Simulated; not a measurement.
# Timings for W5: PBE, MP2 and more

W5 has 5 atoms, and is taken here with a charge of +1 and with spin multiplicity 4, which need not be its ground state. A run at the MP2/def2-TZVP level (200 basis functions) needed 14 s, on 4 threads of an Arm Neoverse V1, building on an earlier run. Every run below took under five minutes.

Neighbour distances: W–W 2.28 to 3.69 Å. Single points, computed with an electronic-structure code. Settings: def2-TZVP (200 functions); unrestricted; no search from other starts; core potential; started from an earlier run. Each run used 4 threads of an Arm Neoverse V1.

| Method | Energy (hartree) | Correlation energy (hartree) | Wall time | Notes |
| --- | --- | --- | --- | --- |
| PBE-D4 | −335.40771 | – | 13 s |  |
| r²SCAN-D4 | −335.30803 | – | 69 s |  |
| B3LYP-D4 | −335.21319 | – | 41 s |  |
| PBE0-D4 | −335.05841 | – | 43 s |  |
| MP2 | −333.34084 | −1.87925 | 14 s | no frozen orbitals |

No ratio to PBE-D4 is drawn for the higher levels, because of a start from an earlier run. ⟨S²⟩ of the unrestricted determinant reaches 9.01, against 3.75 for a pure spin state.

The MP2 run was launched with `dft run in.yaml --threads 4 --pin off --events-out ev --progress --plain --max-ram 4787MiB`.

Times are wall-clock times, each measured once on a host shared with other jobs, which makes it rough. The program was a development build of December 2026, and later builds may differ in speed. The results hold for the settings shown, and need not be converged.
